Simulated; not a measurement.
# How long does RPA@PBE take for PtSn2?

PtSn2 has 3 atoms, and is taken here as neutral and with spin multiplicity 3, which need not be its ground state. A run at the RPA@PBE/def2-TZVP level (140 basis functions) took 5.5 s, on 4 threads of an Arm Neoverse V1, building on an earlier run.

Neighbour distances: Pt–Sn 2.51 Å, Sn–Sn 2.86 Å. Single points, run with an electronic-structure code. Settings: def2-TZVP (140 functions); unrestricted; no search from other starts; core potential; started from an earlier run. Each one ran with 4 threads of an Arm Neoverse V1.

| Method | Energy (hartree) | Correlation energy (hartree) | Wall time | Notes |
| --- | --- | --- | --- | --- |
| BLYP-D4 | −547.94295 | – | 2.5 s |  |
| PBE-D4 | −548.09289 | – | 2.3 s |  |
| B97M-V | −547.99647 | – | 11 s |  |
| r²SCAN-D4 | −548.24948 | – | 5.5 s |  |
| BHLYP-D4 | −547.73368 | – | 4.4 s |  |
| HSE06-D4 | −548.03340 | – | 3.6 s |  |
| PBE0-D4 | −548.03503 | – | 3.5 s |  |
| MP2 | −546.26436 | −1.09085 | 3.6 s | 8 frozen orbitals |
| RPA@PBE | −546.52073 | −1.40827 | 5.5 s | 8 frozen orbitals |

No ratio to PBE-D4 is drawn for the higher levels, because of a start from an earlier run.

The RPA@PBE run was launched with `dft run in.yaml --threads 4 --pin off --events-out ev --progress --plain --max-ram 3916MiB`.

Times are wall-clock times, each measured once on a host shared with other jobs, which makes it rough. The times of the program are those of a development build of December 2026. Results belong to these settings; their convergence is not shown here.
